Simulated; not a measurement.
# What HF and r²SCAN cost for C2H5ClMg

C2H5ClMg has 9 atoms, and is taken here as neutral and with spin multiplicity 1. A run at the r²SCAN-D4/def2-SVP level (89 basis functions) needed 1.6 s, on 2 threads of an Arm Neoverse V2. Every run below took under ten seconds.

Neighbour distances: Mg–Cl 2.65 Å, Mg–C 2.10 to 2.16 Å, Cl–H 1.28 Å, C–H 1.09 to 1.11 Å. Single points, computed with an electronic-structure code. Each run used 2 threads of an Arm Neoverse V2.

| Method | Basis | Energy (hartree) | HOMO–LUMO gap (eV) | Wall time | Notes |
| --- | --- | --- | --- | --- | --- |
| r²SCAN-D4 | def2-SVP (89 functions) | −738.89407 | 0.49 | 1.6 s | no search from other starts |
| HF | STO-3G (33 functions) | −729.16776 | – | 0.12 s |  |

No cost ratio is given, since the runs differ in settings.

The r²SCAN-D4/def2-SVP run was launched with `dft run input.yaml --threads 2 --pin off --max-ram 5220MiB --events-out events.jsonl --progress --plain --runs-dir runs`.

Each time is the wall time of a single run on a shared host, where other jobs can slow it. The program was a development build of December 2026, and later builds may differ in speed. Unless noted, its times include a search for a lower state from other starts. The results hold for the settings shown, and need not be converged.
